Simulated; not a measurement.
# CH5BSi2: results and run times by method

CH5BSi2 has 9 atoms, and is taken here as neutral and with spin multiplicity 1. A run at the CCSD(T)/def2-TZVPP level (216 basis functions) needed 60 s, on 2 threads of an Arm Neoverse V1. Every run below took under five minutes.

Neighbour distances include: Si–C 1.76 to 1.83 Å, B–Si 2.10 Å, B–C 1.46 Å, Si–H 1.49 to 1.75 Å. Single points, computed with an electronic-structure code. Settings: def2-TZVPP (216 functions). Each run used 2 threads of an Arm Neoverse V1.
- PBE-D4: 2.7 s; energy −644.54107 hartree
- r²SCAN-D4: 6.0 s; energy −644.83727 hartree
- B3LYP-D4: 3.4 s; energy −644.99729 hartree
- PBE0-D4: 3.8 s; energy −644.60790 hartree, HOMO–LUMO gap 5.49 eV
- ωB97M-V: 12 s; energy −644.85781 hartree
- CCSD(T) (12 frozen orbitals): 60 s; energy −643.87838 hartree, correlation energy −0.56429 hartree

With matching settings and hardware, r²SCAN-D4 took about 2.3 times as long as PBE-D4, ωB97M-V about 4.3 times and CCSD(T) about 22 times.

The CCSD(T) run was launched with `dft run in.yaml --threads 2 --pin off --events-out ev --progress --plain --max-ram 4352MiB`.

Times are wall-clock times, each measured once on a shared host, where other jobs can slow it. The program was a development build of December 2026, and later builds may differ in speed. Unless noted, its times include a search for a lower state from other starts. The results hold for the settings shown, and need not be converged.
